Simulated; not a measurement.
# VSi17N24 at 2 levels of theory: results, times and hardware

The system is a supercell of composition VSi17N24 with a charge of −1 per cell. A run at the HSE06 level (42 atoms, 1×1×1 shifted k mesh) took 69 s, on 7 threads of an Arm Neoverse V2.

Starting cell: 42 atoms, edges of 7.625, 7.625 and 8.731 Å, angles of 90°, 90° and 120°, 10.47 Å³ per atom. Relaxation of the atoms, computed with an electronic-structure code. Further output: populations. Settings: plane waves to 420 eV with PAW; a 1×1×1 shifted k mesh; spin-polarised; symmetry off. PBEsol took 29 s on 7 threads of an Arm Neoverse V2. Result: gap 0.94 eV, net moment 2.00 μB.

Cell: 42 atoms, edges of 7.625, 7.625 and 8.731 Å, angles of 90°, 90° and 120°, 10.47 Å³ per atom. Its atoms' positions may differ from those above. Single point with forces, populations and analysis of states, computed with an electronic-structure code. Settings: plane waves to 420 eV with PAW; a 1×1×1 shifted k mesh; no spin polarisation; symmetry off. HSE06 took 69 s on 7 threads of an Arm Neoverse V2. Result: gap 2.49 eV, largest force 0.676 eV/Å.

The forces show that the atoms are well away from equilibrium.

The HSE06 run was launched with `dft run in.yaml --threads 7 --pin off --max-ram 13300MiB --runs-dir r --events-out ev --progress --plain`.

Each time is the wall time of a single run on a host shared with other jobs, which makes it rough. The program was a development build of December 2026, and later builds may differ in speed. With spin, its times can include a search for a lower state. Gaps lie between the cell's highest filled and lowest empty level on the k mesh. The 1×1×1 mesh is coarse, and a denser one would cost more. The results hold for the settings shown, and need not be converged.
